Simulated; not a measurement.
# How long does HSE06 take for Ga31As33?

The system is a supercell of composition Ga31As33 with a charge of +2 per cell. A run at the HSE06 level (64 atoms, 2×2×2 k mesh) finished in 36 min, on 16 threads of an Intel Xeon at 2.5 GHz (Skylake/Cascade Lake).

Cell: 64 atoms, edges of 11.320 Å, angles of 90°, 22.67 Å³ per atom. Single point with forces, populations and analysis of states, run with an electronic-structure code. Settings: plane waves to 500 eV with PAW; a 1×1×1 shifted k mesh; no spin polarisation; symmetry off. r²SCAN took 7.9 s on one NVIDIA GB300 GPU and 8 threads of an Arm Neoverse V2. Result: gap 0.88 eV, largest force 0.062 eV/Å.

Another structure of this composition: 64 atoms, edges of 11.307 Å, angles of 90°, 22.58 Å³ per atom. Single point with forces, computed with an electronic-structure code. Settings: plane waves to 420 eV with PAW; a 2×2×2 k mesh; no spin polarisation. HSE06 took 36 min on 16 threads of an Intel Xeon at 2.5 GHz (Skylake/Cascade Lake). Result: gap 0.48 eV, largest force 0.281 eV/Å.

The HSE06 run was launched with `dft run input.yaml --threads 16 --pin off --max-ram 112640MiB --backend cpu --events-out ev --progress --plain --runs-dir out`.

Each time is the wall time of a single run on a host shared with other jobs, which makes it rough. Other jobs may have used the GPU too. The program was a development build of December 2026, and later builds may differ in speed. Gaps lie between the cell's highest filled and lowest empty level on the k mesh. The results hold for the settings shown, and need not be converged.
